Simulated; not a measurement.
# How long does CCSD(T) take for C3H8SeSi2?

C3H8SeSi2 (SMILES C#C[SiH2][Se][SiH2]C) has 14 atoms, and is taken here as neutral and with spin multiplicity 1. A run at the CCSD(T)/def2-SVP level (150 basis functions) needed 35 s, on 4 threads of an Arm Neoverse V1. Every run below took under a minute.

Neighbour distances include: Si–Se 2.29 to 2.31 Å, Si–C 1.83 to 1.88 Å, C–C 1.22 Å, Si–H 1.49 Å. Single points, run with an electronic-structure code. Each one ran with 4 threads of an Arm Neoverse V1.

| Method | Basis | Energy (hartree) | Correlation energy (hartree) | Wall time | Notes |
| --- | --- | --- | --- | --- | --- |
| MP2 | def2-TZVPP (337 functions) | −3097.04914 | −0.99970 | 12 s | 22 frozen orbitals |
| CCSD(T) | def2-SVP (150 functions) | −3096.33099 | −0.91857 | 35 s | 22 frozen orbitals |

No cost ratio is given, since the runs differ in settings.

Another geometry was used too. Neighbour distances include: Si–Se 2.29 to 2.30 Å, Si–C 1.85 to 1.90 Å, C–C 1.20 Å, Si–H 1.46 Å. Single point, computed with an electronic-structure code. Settings: def2-SVP (150 functions); no search from other starts. r²SCAN-D4 took 2.5 s on 4 threads of an Arm Neoverse V1. Result: energy −3098.97103 hartree.

The CCSD(T)/def2-SVP run was launched with `dft run input.yaml --threads 4 --pin off --max-ram 7830MiB --events-out events.jsonl --progress --plain --runs-dir runs`.

Times are wall-clock times, each measured once on a host shared with other jobs, which makes it rough. The program was a development build of December 2026, and later builds may differ in speed. Unless noted, its times include a search for a lower state from other starts. Results belong to these settings; their convergence is not shown here.
